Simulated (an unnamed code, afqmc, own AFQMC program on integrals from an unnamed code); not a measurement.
How long does CCSD(T) take for CH6NNbO2?

CH6NNbO2 has 11 atoms, and is taken here as neutral and with spin multiplicity 1. A run at the CCSD(T)/def2-QZVPP level (489 basis functions) took 65 s in the unnamed code, on one NVIDIA H100 GPU and 1 thread of an AMD EPYC 7R13 (Zen 3).

Neighbour distances include: Nb–O 1.85 to 1.86 Å, Nb–N 1.95 Å, C–O 1.39 Å, O–H 0.96 Å. Single points, computed with the unnamed code. Settings: core potential. Hardware for each run: one NVIDIA H100 GPU and 1 thread of an AMD EPYC 7R13 (Zen 3).

Method   Basis                       Energy (hartree)  Correlation energy (hartree)  Wall time  Notes
PBE      def2-TZVP (200 functions)   −303.82548        –                             4.7 s      unrestricted
r²SCAN   def2-TZVP (200 functions)   −303.98036        –                             6.0 s      unrestricted
HF       def2-SVP (117 functions)    −301.79012        –                             11 s       unrestricted
B3LYP    def2-TZVP (200 functions)   −304.11038        –                             2.8 s      unrestricted
PBE0     def2-TZVP (200 functions)   −303.78838        –                             3.4 s      unrestricted
ωB97M-V  def2-TZVP (200 functions)   −303.89643        –                             7.5 s      unrestricted
B2PLYP   def2-TZVP (200 functions)   −303.72508        –                             8.0 s      8 frozen orbitals; unrestricted
CCSD(T)  def2-TZVPP (264 functions)  −303.20209        −1.09927                      15 s       8 frozen orbitals
CCSD(T)  def2-QZVPP (489 functions)  −303.28483        −1.16698                      65 s       8 frozen orbitals

No ratio to PBE/def2-TZVP is drawn for the higher levels, because of different settings or searches for a lower state. ⟨S²⟩ of the unrestricted determinant reaches 0.50, against 0.00 for a pure spin state.

The geometry is the same as above. Single point, computed with afqmc (an in-house AFQMC program). Settings: def2-SVP (117 functions); unrestricted; 32 correlated electrons; integrals made beforehand. AFQMC/CISD (phaseless, with the CISD trial state; statistical error 0.52 millihartree) result: energy −302.67545 hartree.

The CCSD(T)/def2-QZVPP run was launched with:
    dft run in.yaml --threads 1 --pin off --events-out ev --progress --plain --max-ram 16896MiB --backend cuda --devices 0, --max-vram 18GiB

Each time is the wall time of a single run on a host shared with other jobs, which makes it rough. Other jobs may have used the GPU too. The times of the unnamed code are those of a development build of December 2026. Unless noted, its times include a search for a lower state from other starts. The results hold for the settings shown, and need not be converged.
